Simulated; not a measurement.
# What PBEsol and HSE06 cost for Al33P32

The system is a supercell of composition Al33P32 with a charge of +1 per cell. A run at the HSE06 level (65 atoms, 1×1×1 shifted k mesh) finished in 2.5 min, on 7 threads of an Arm Neoverse V2.

Cell: 65 atoms, edges of 10.940 Å, angles of 90°, 20.14 Å³ per atom. Single point with forces, populations and analysis of states, computed with an electronic-structure code. Settings: plane waves to 420 eV with PAW; a 1×1×1 shifted k mesh; no spin polarisation; symmetry off. HSE06 took 2.5 min on 7 threads of an Arm Neoverse V2. Result: gap 1.31 eV, largest force 0.112 eV/Å.

Starting cell: 65 atoms, edges of 10.940 Å, angles of 90°, 20.14 Å³ per atom. Its atoms' positions may differ from those above. Relaxation of the atoms, run with an electronic-structure code. Further output: populations. Settings: plane waves to 420 eV with PAW; a 1×1×1 shifted k mesh; no spin polarisation; symmetry off. PBEsol took 39 s on 7 threads of an Arm Neoverse V2. Result: gap 0.89 eV.

The HSE06 run was launched with `dft run in.yaml --threads 7 --pin off --max-ram 13300MiB --runs-dir r --events-out ev --progress --plain`.

Each time is the wall time of a single run on a host shared with other jobs, which makes it rough. The times of the program are those of a development build of December 2026. Gaps lie between the cell's highest filled and lowest empty level on the k mesh. The results hold for the settings shown, and need not be converged.
